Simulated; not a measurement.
AlBHSeF: results and run times by method

AlBHSeF (SMILES [F][AlH][B]=[Se]) has 5 atoms, and is taken here as neutral and with spin multiplicity 1. A run at the CCSD(T)/def2-TZVP level (153 basis functions) finished in 49 s, on 1 thread of an Arm Neoverse V2. Every run below took under a minute.

Neighbour distances: B–Se 1.74 Å, Al–F 1.67 Å, Al–B 2.10 Å, Al–H 1.58 Å. Single points, run with an electronic-structure code. Each run used 1 thread of an Arm Neoverse V2.

Method   Basis                       Energy (hartree)  Correlation energy (hartree)  HOMO–LUMO gap (eV)  Dipole (D)  Wall time  Notes
PBE0     def2-TZVPD (186 functions)  −2768.88398       –                             5.27                1.26        9.0 s      also forces
CCSD(T)  def2-TZVP (153 functions)   −2767.32997       −0.71730                      –                   –           49 s       16 frozen orbitals

No ratio is drawn from the two times, since the runs differ in settings.

Another geometry was used too. Neighbour distances: B–Se 1.72 Å, Al–F 1.65 Å, Al–B 2.04 Å, Al–H 1.54 Å. Single point, run with an electronic-structure code. Settings: def2-SVP (83 functions); no search from other starts. r²SCAN-D4 took 1.9 s on 1 thread of an Arm Neoverse V2. Result: energy −2768.79221 hartree.

The CCSD(T)/def2-TZVP run was launched with:
    dft run input.yaml --threads 1 --pin off --max-ram 2610MiB --events-out events.jsonl --progress --plain --runs-dir runs

Times are wall-clock times, each measured once on a shared host, where other jobs can slow it. The program was a development build of December 2026, and later builds may differ in speed. Unless noted, its times include a search for a lower state from other starts. Results belong to these settings; their convergence is not shown here.
